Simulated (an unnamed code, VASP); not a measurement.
# The cost of calculations on Ga2AsP

The system is a crystal of composition Ga2AsP. A relaxation of cell and atoms at the r²SCAN+rVV10 level (8 atoms, 12×12×2 k mesh) took 1.7 h in VASP, with 1 MPI rank on an Intel Xeon.

Starting cell: 8 atoms, space group P6_3/mmc, edges of 3.604, 3.604 and 12.526 Å, angles of 90°, 90° and 120°, 17.61 Å³ per atom. Relaxation of cell and atoms, computed with VASP 6.6.1. Settings: plane waves to 550 eV with PAW (As, Ga_d, P); a 12×12×2 k mesh; no spin polarisation. r²SCAN+rVV10 took 1.7 h with 1 MPI rank on an Intel Xeon. Result: relaxed volume 17.74 Å³/atom, no gap.

The time of r²SCAN+rVV10 includes a first relaxation with PBE, which took 16 min.

Starting cell: 8 atoms, space group P6_3/mmc, edges of 3.657, 3.657 and 12.805 Å, angles of 90°, 90° and 120°, 18.54 Å³ per atom. Relaxation of cell and atoms, run with the unnamed code. Settings: plane waves to 420 eV with PAW; a 12×12×4 k mesh; no spin polarisation; PBE. Result: relaxed volume 18.52 Å³/atom, no gap.

Each step of the r²SCAN+rVV10 run was launched with `mpirun -np 1 vasp_std > vasp.out`.

Times are wall-clock times, each measured once on a host shared with other jobs, which makes it rough. The unnamed code was a development build of December 2026. Results belong to these settings; their convergence is not shown here.
